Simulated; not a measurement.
# What PBE and r²SCAN cost for Zr2OsCu

The system is a crystal of composition Zr2OsCu. A relaxation of cell and atoms at the r²SCAN level (4 atoms, 12×12×12 k mesh) took 1.8 min, on 1 thread of an Arm Neoverse V1. Every run below took under five minutes.

Starting cell: 4 atoms, space group Fm-3m, edges of 4.627 Å, angles of 60°, 17.51 Å³ per atom. Relaxations of cell and atoms, computed with an electronic-structure code. Settings: a 12×12×12 k mesh; no spin polarisation.
- PBE (plane waves to 420 eV with PAW): 38 s on 1 thread of an Intel Xeon Platinum 8375C (Ice Lake); relaxed volume 17.68 Å³/atom, no gap
- r²SCAN (plane waves to 500 eV with PAW): 1.8 min on 1 thread of an Arm Neoverse V1; relaxed volume 17.49 Å³/atom, no gap

No cost ratio is given, since the runs differ in hardware and settings.

The r²SCAN run was launched with `dft run input.yaml --threads 1 --pin off --max-ram 2560MiB --backend cpu --events-out ev --progress --plain --runs-dir out`.

Times are wall-clock times, each measured once on a shared host, where other jobs can slow it. The times of the program are those of a development build of December 2026. Results belong to these settings; their convergence is not shown here.
